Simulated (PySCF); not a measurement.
C3H6S2: results and run times by method

C3H6S2 (SMILES [S]CCC[S-]) has 11 atoms, and is taken here with a charge of −1 and with spin multiplicity 2. A run at the ωB97X-D3(BJ)/ma-def2-TZVP level (223 basis functions) needed 22 s in PySCF, on 1 thread of an Intel Xeon Platinum 8488C (Sapphire Rapids). Every run below took under a minute.

Neighbour distances: C–S 1.81 to 1.82 Å, C–C 1.52 Å, C–H 1.10 to 1.11 Å. Single points, run with PySCF 2.14.0 (with in-house routines). Settings: unrestricted; density fitting. Each run used 1 thread of an Intel Xeon Platinum 8488C (Sapphire Rapids).

Method        Basis                            Energy (hartree)  Wall time
PBE           ma-def2-TZVP (223 functions)     −913.90339        28 s
HF            6-311++G(2d,2p) (211 functions)  −912.20289        5.2 s
ωB97X-D3(BJ)  ma-def2-TZVP (223 functions)     −914.49190        22 s

With matching settings and hardware, ωB97X-D3(BJ)/ma-def2-TZVP took about 0.79 times as long as PBE/ma-def2-TZVP. A ratio under one can come from fewer iterations or a quieter host. The highest filled level lies above zero in at least one run, where the extra charge is then held only by the finite basis.

Times are wall-clock times, each measured once on a shared host, where other jobs can slow it. The results hold for the settings shown, and need not be converged.
